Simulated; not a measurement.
# C4H13BN2 at 3 levels of theory: results, times and hardware

C4H13BN2 (SMILES CCCNB(C)N) has 20 atoms, and is taken here as neutral and with spin multiplicity 1. A run at the CCSD(T)/def2-SVP level (163 basis functions) took 61 s, on 4 threads of an Arm Neoverse V1.

Neighbour distances include: C–N 1.45 Å, C–C 1.53 to 1.54 Å, B–N 1.42 to 1.43 Å, B–C 1.59 Å. Single points, computed with an electronic-structure code. Hardware for each run: 4 threads of an Arm Neoverse V1.

| Method | Basis | Energy (hartree) | Correlation energy (hartree) | Wall time | Notes |
| --- | --- | --- | --- | --- | --- |
| MP2 | def2-TZVPP (399 functions) | −294.06805 | −1.23311 | 13 s | 7 frozen orbitals |
| CCSD(T) | def2-SVP (163 functions) | −293.62948 | −1.11816 | 61 s | 7 frozen orbitals |

No ratio is drawn from the two times, since the runs differ in settings.

Another geometry was used too. Neighbour distances include: C–N 1.44 Å, C–C 1.52 to 1.54 Å, B–N 1.40 to 1.41 Å, B–C 1.60 Å. Single point, computed with an electronic-structure code. Settings: def2-SVP (163 functions); no search from other starts. r²SCAN-D4 took 2.2 s on 4 threads of an Arm Neoverse V1. Result: energy −294.30551 hartree.

The CCSD(T)/def2-SVP run was launched with `dft run input.yaml --threads 4 --pin off --max-ram 7830MiB --events-out events.jsonl --progress --plain --runs-dir runs`.

Each time is the wall time of a single run on a host shared with other jobs, which makes it rough. The program was a development build of December 2026, and later builds may differ in speed. Unless noted, its times include a search for a lower state from other starts. Results belong to these settings; their convergence is not shown here.
